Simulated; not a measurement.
# CuSiOF: results and run times by method

CuSiOF (SMILES F[Si][O][Cu]) has 4 atoms, and is taken here as neutral and with spin multiplicity 1. A run at the r²SCAN-D4/def2-SVP level (77 basis functions) needed 1.4 s, on 1 thread of an Intel Xeon Platinum 8488C (Sapphire Rapids). Every run below took under ten seconds.

Neighbour distances: Cu–O 1.75 Å, Si–F 1.67 Å, Si–O 1.58 Å. Single points, computed with an electronic-structure code. Each one ran with 1 thread of an Intel Xeon Platinum 8488C (Sapphire Rapids).
- r²SCAN-D4 (def2-SVP, 77 functions; no search from other starts): 1.4 s; energy −2104.55671 hartree
- HF (STO-3G, 37 functions): 2.3 s; energy −2077.86648 hartree

No ratio is drawn from the two times, since the runs differ in settings.

The r²SCAN-D4/def2-SVP run was launched with `dft run input.yaml --threads 1 --pin off --max-ram 2610MiB --events-out events.jsonl --progress --plain --runs-dir runs`.

Each time is the wall time of a single run on a host shared with other jobs, which makes it rough. The times of the program are those of a development build of December 2026. Unless noted, its times include a search for a lower state from other starts. The results hold for the settings shown, and need not be converged.
